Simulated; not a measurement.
# How long does r²SCAN take for C3H9Sn?

C3H9Sn has 13 atoms, and is taken here as neutral and with spin multiplicity 2. A run at the r²SCAN-D4/def2-SVP level (113 basis functions) took 5.1 s, on 2 threads of an Arm Neoverse V2. Every run below took under ten seconds.

Neighbour distances: C–C 1.33 to 1.48 Å, Sn–H 1.81 to 1.84 Å, C–H 1.08 to 1.09 Å. No bond of normal length joins C3H6 and SnH3, which come within 3.03 Å. Single points, run with an electronic-structure code. Settings: unrestricted. Each one ran with 2 threads of an Arm Neoverse V2.
- r²SCAN-D4 (def2-SVP, 113 functions; no search from other starts; core potential): 5.1 s; energy −333.84171 hartree
- HF (STO-3G, 51 functions): 0.97 s; energy −6080.62046 hartree

No cost ratio is given, since the runs differ in settings. ⟨S²⟩ of the unrestricted determinant reaches 1.01, against 0.75 for a pure spin state.

The r²SCAN-D4/def2-SVP run was launched with `dft run input.yaml --threads 2 --pin off --max-ram 4350MiB --events-out events.jsonl --progress --plain --runs-dir runs`.

Times are wall-clock times, each measured once on a host shared with other jobs, which makes it rough. The times of the program are those of a development build of December 2026. Unless noted, its times include a search for a lower state from other starts. The results hold for the settings shown, and need not be converged.
